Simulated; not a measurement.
# The cost of calculations on GaGeH5OF

GaGeH5OF (SMILES [F][GaH][OH+][GeH3]) has 9 atoms, and is taken here with a charge of +1 and with spin multiplicity 3, which need not be its ground state. A run at the PBE0/def2-TZVPD level (233 basis functions) needed 36 s, on 2 threads of an Intel Xeon 6975P-C (Granite Rapids).

Neighbour distances include: Ga–F 1.73 Å, Ge–O 1.95 Å, Ga–O 1.89 Å, Ge–H 1.52 to 1.53 Å. Single point, computed with an electronic-structure code. Settings: def2-TZVPD (233 functions); unrestricted. PBE0 took 36 s on 2 threads of an Intel Xeon 6975P-C (Granite Rapids). Result: energy −4178.87662 hartree.

Another geometry was used too. Neighbour distances include: Ga–F 1.72 Å, Ge–O 2.03 Å, Ga–O 1.92 Å, Ge–H 1.50 to 1.51 Å. Single point, run with an electronic-structure code. Settings: def2-SVP (117 functions); unrestricted; no search from other starts. r²SCAN-D4 took 2.6 s on 2 threads of an Intel Xeon 6975P-C (Granite Rapids). Result: energy −4178.76072 hartree.

The PBE0/def2-TZVPD run was launched with `dft run input.yaml --threads 2 --pin off --max-ram 4350MiB --events-out events.jsonl --progress --plain --runs-dir runs`.

Times are wall-clock times, each measured once on a shared host, where other jobs can slow it. The program was a development build of December 2026, and later builds may differ in speed. Unless noted, its times include a search for a lower state from other starts. Results belong to these settings; their convergence is not shown here.
